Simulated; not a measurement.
What LDA and CCSD(T) cost for C10H6O2

C10H6O2 (SMILES O=C1C=CC(=O)c2ccccc21) has 18 atoms, and is taken here as neutral and with spin multiplicity 1. A run at the CCSD(T)/def2-TZVPP level (456 basis functions) took 95 s, on one NVIDIA H100 GPU and 5 threads of an AMD EPYC 7R13 (Zen 3). Every run below took under five minutes.

Neighbour distances: C–O 1.21 Å, C–C 1.33 to 1.48 Å, C–H 1.08 Å. Single points, computed with an electronic-structure code. Hardware for each run: one NVIDIA H100 GPU and 5 threads of an AMD EPYC 7R13 (Zen 3).

Method     Basis                       Energy (hartree)  Correlation energy (hartree)  HOMO–LUMO gap (eV)  Dipole (D)  Wall time  Notes
LDA        def2-TZVPP (456 functions)  −530.75004        –                             1.90                –           12 s
BLYP-D4    def2-TZVPP (456 functions)  −535.20447        –                             2.06                –           19 s
B97M-V     def2-TZVPP (456 functions)  −535.30802        –                             2.64                –           25 s
r²SCAN-D4  def2-TZVPP (456 functions)  −535.03624        –                             2.34                1.41        23 s       also forces
BHLYP-D4   def2-TZVPP (456 functions)  −535.03599        –                             6.46                –           14 s
HSE06-D4   def2-TZVPP (456 functions)  −534.69214        –                             3.67                –           20 s
PBE0-D4    def2-TZVPP (456 functions)  −534.72083        –                             4.45                –           20 s
PBE-QIDH   def2-TZVPP (456 functions)  −534.60872        –                             –                   –           23 s       12 frozen orbitals
MP2        def2-QZVPP (864 functions)  −534.24067        −2.11861                      –                   –           31 s       12 frozen orbitals
RPA@PBE    def2-TZVPP (456 functions)  −535.05359        −3.07313                      –                   –           26 s       12 frozen orbitals
CCSD(T)    def2-TZVPP (456 functions)  −534.21139        −2.11112                      –                   –           95 s       12 frozen orbitals

No ratio to LDA/def2-TZVPP is drawn for the higher levels, because of different settings or a GPU on a shared host. A busy host probably lengthened several of these runs.

The CCSD(T)/def2-TZVPP run was launched with:
    dft run in.yaml --threads 5 --pin off --events-out ev --progress --plain --max-ram 66560MiB --backend cuda --devices 0, --max-vram 37GiB

Each time is the wall time of a single run on a host shared with other jobs, which makes it rough. Other jobs may have used the GPU too. The program was a development build of December 2026, and later builds may differ in speed. Unless noted, its times include a search for a lower state from other starts. Results belong to these settings; their convergence is not shown here.
